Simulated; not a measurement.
# How long does r²SCAN take for CHBFSi?

CHBFSi (SMILES FB1[C]=[SiH]1) has 5 atoms, and is taken here as neutral and with spin multiplicity 2. A run at the r²SCAN-D4/def2-SVP level (65 basis functions) finished in 1.5 s, on 1 thread of an Intel Xeon 6975P-C (Granite Rapids). Every run below took under ten seconds.

Neighbour distances include: Si–C 1.79 Å, B–Si 2.01 Å, B–F 1.32 Å, B–C 1.45 Å. Single points, computed with an electronic-structure code. Settings: unrestricted. Hardware for each run: 1 thread of an Intel Xeon 6975P-C (Granite Rapids).

| Method | Basis | Energy (hartree) | Wall time | Notes |
| --- | --- | --- | --- | --- |
| r²SCAN-D4 | def2-SVP (65 functions) | −452.47067 | 1.5 s | no search from other starts |
| HF | STO-3G (25 functions) | −445.84250 | 0.22 s |  |

No ratio is drawn from the two times, since the runs differ in settings.

The r²SCAN-D4/def2-SVP run was launched with `dft run input.yaml --threads 1 --pin off --max-ram 2610MiB --events-out events.jsonl --progress --plain --runs-dir runs`.

Times are wall-clock times, each measured once on a shared host, where other jobs can slow it. The times of the program are those of a development build of December 2026. Unless noted, its times include a search for a lower state from other starts. The results hold for the settings shown, and need not be converged.
